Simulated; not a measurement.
# MoB6: results and run times by method

MoB6 has 7 atoms, and is taken here with a charge of +1 and with spin multiplicity 4, which need not be its ground state. A run at the CCSD(T)/def2-SVP level (115 basis functions) needed 18 s, on 4 threads of an Arm Neoverse V2, building on an earlier run. Every run below took under a minute.

Neighbour distances: Mo–B 2.09 to 2.18 Å, B–B 1.58 to 1.74 Å. Single points, run with an electronic-structure code. Settings: unrestricted; no search from other starts; core potential; started from an earlier run. Each run used 4 threads of an Arm Neoverse V2.

| Method | Basis | Energy (hartree) | Correlation energy (hartree) | Wall time | Notes |
| --- | --- | --- | --- | --- | --- |
| PBE-D4 | def2-TZVP (226 functions) | −216.67369 | – | 5.0 s |  |
| r²SCAN-D4 | def2-TZVP (226 functions) | −216.80869 | – | 12 s |  |
| B3LYP-D4 | def2-TZVP (226 functions) | −216.89168 | – | 8.5 s |  |
| HSE06-D4 | def2-TZVP (226 functions) | −216.63461 | – | 9.0 s |  |
| PBE0-D4 | def2-TZVP (226 functions) | −216.64501 | – | 9.0 s |  |
| MP2 | def2-TZVP (226 functions) | −216.07480 | −0.87891 | 6.0 s | 6 frozen orbitals |
| CCSD(T) | def2-SVP (115 functions) | −215.83681 | −0.81969 | 18 s | 6 frozen orbitals |

No ratio to PBE-D4/def2-TZVP is drawn for the higher levels, because of different settings or a start from an earlier run. ⟨S²⟩ of the unrestricted determinant reaches 4.63, against 3.75 for a pure spin state. The T1 diagnostic reaches 0.064, so coupled cluster is less dependable here than usual.

The CCSD(T)/def2-SVP run was launched with `dft run in.yaml --threads 4 --pin off --events-out ev --progress --plain --max-ram 4787MiB`.

Each time is the wall time of a single run on a shared host, where other jobs can slow it. The program was a development build of December 2026, and later builds may differ in speed. The results hold for the settings shown, and need not be converged.
